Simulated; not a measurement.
# What r²SCAN and CCSD(T) cost for C5H7NO2S

C5H7NO2S (SMILES COc1cnc(OC)s1) has 16 atoms, and is taken here as neutral and with spin multiplicity 1. A run at the CCSD(T)/def2-SVP level (165 basis functions) took 3.8 min, on 2 threads of an Intel Xeon at 2.5 GHz (Skylake/Cascade Lake). Every run below took under five minutes.

Neighbour distances include: C–S 1.76 to 1.77 Å, C–O 1.33 to 1.43 Å, C–N 1.29 to 1.39 Å, C–C 1.37 Å. Single points, run with an electronic-structure code. Each run used 2 threads of an Intel Xeon at 2.5 GHz (Skylake/Cascade Lake).

| Method | Basis | Energy (hartree) | Correlation energy (hartree) | Wall time | Notes |
| --- | --- | --- | --- | --- | --- |
| MP2 | def2-TZVPP (388 functions) | −796.89113 | −1.65168 | 58 s | 13 frozen orbitals |
| CCSD(T) | def2-SVP (165 functions) | −796.06923 | −1.43103 | 3.8 min | 13 frozen orbitals |

No cost ratio is given, since the runs differ in settings.

Another geometry was used too. Neighbour distances include: C–S 1.75 to 1.77 Å, C–O 1.33 to 1.42 Å, C–N 1.28 to 1.37 Å, C–C 1.36 Å. Single point, run with an electronic-structure code. Settings: def2-SVP (165 functions); no search from other starts. r²SCAN-D4 took 6.9 s on 2 threads of an Intel Xeon at 2.5 GHz (Skylake/Cascade Lake). Result: energy −797.43522 hartree, HOMO–LUMO gap 4.52 eV.

The CCSD(T)/def2-SVP run was launched with `dft run input.yaml --threads 2 --pin off --max-ram 5220MiB --events-out events.jsonl --progress --plain --runs-dir runs`.

Times are wall-clock times, each measured once on a shared host, where other jobs can slow it. The times of the program are those of a development build of December 2026. Unless noted, its times include a search for a lower state from other starts. The results hold for the settings shown, and need not be converged.
